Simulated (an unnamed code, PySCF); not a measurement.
# C5H10Si2 at 3 levels of theory: results, times and hardware

C5H10Si2 (SMILES CC#CC1[SiH2]C[SiH2]1) has 17 atoms, and is taken here as neutral and with spin multiplicity 1. A TDDFT calculation at the PBE0/def2-SVPD level (228 basis functions) finished in 26 s in PySCF, on 1 thread of an AMD EPYC 9R14 (Zen 4).

Neighbour distances: Si–C 1.92 to 1.94 Å, C–C 1.20 to 1.45 Å, Si–H 1.46 to 1.47 Å, C–H 1.09 Å. TDDFT calculations with polarisability, run with PySCF 2.14.0 (with in-house routines). Settings: density fitting. Hardware for each run: 1 thread of an AMD EPYC 9R14 (Zen 4).
- B97-D (6-311G**, 202 functions; 1 singlet and 2 triplets; Tamm–Dancoff): 40 s; lowest singlet excitation 4.40 eV, HOMO–LUMO gap 4.34 eV
- PBE0 (def2-SVPD, 228 functions; 6 singlets and 2 triplets): 26 s; lowest singlet excitation 5.13 eV, HOMO–LUMO gap 6.20 eV

No ratio is drawn from the two times, since the runs differ in settings.

Neighbour distances: Si–C 1.92 to 1.94 Å, C–C 1.20 to 1.45 Å, Si–H 1.46 to 1.47 Å, C–H 1.09 Å. Single point, computed with the unnamed code. Settings: def2-SVP (156 functions); no search from other starts. r²SCAN-D4 result: energy −774.96787 hartree.

The r²SCAN-D4/def2-SVP run was launched with `dft run input.yaml --threads 4 --pin off --max-ram 7830MiB --events-out events.jsonl --progress --plain --runs-dir runs`.

Each time is the wall time of a single run on a host shared with other jobs, which makes it rough. The unnamed code was a development build of December 2026. Results belong to these settings; their convergence is not shown here.
